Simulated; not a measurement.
C2HFO: results and run times by method

C2HFO (SMILES C1=C[O+]=1.[F-]) has 5 atoms, and is taken here as neutral and with spin multiplicity 1. A run at the r²SCAN-D4/def2-SVP level (61 basis functions) needed 2.9 s, on 1 thread of an Intel Xeon at 2.5 GHz (Skylake/Cascade Lake).

Neighbour distances: C–O 1.33 to 1.42 Å, C–C 1.34 Å, C–H 1.06 Å. No bond of normal length joins C2HO and F, which come within 1.72 Å. Single points, run with an electronic-structure code. Each run used 1 thread of an Intel Xeon at 2.5 GHz (Skylake/Cascade Lake).

Method     Basis                    Energy (hartree)  Wall time  Notes
r²SCAN-D4  def2-SVP (61 functions)  −251.26106        2.9 s      no search from other starts
HF         STO-3G (21 functions)    −246.89127        0.76 s

No cost ratio is given, since the runs differ in settings.

The r²SCAN-D4/def2-SVP run was launched with:
    dft run input.yaml --threads 1 --pin off --max-ram 2610MiB --events-out events.jsonl --progress --plain --runs-dir runs

Each time is the wall time of a single run on a shared host, where other jobs can slow it. The times of the program are those of a development build of December 2026. Unless noted, its times include a search for a lower state from other starts. Results belong to these settings; their convergence is not shown here.
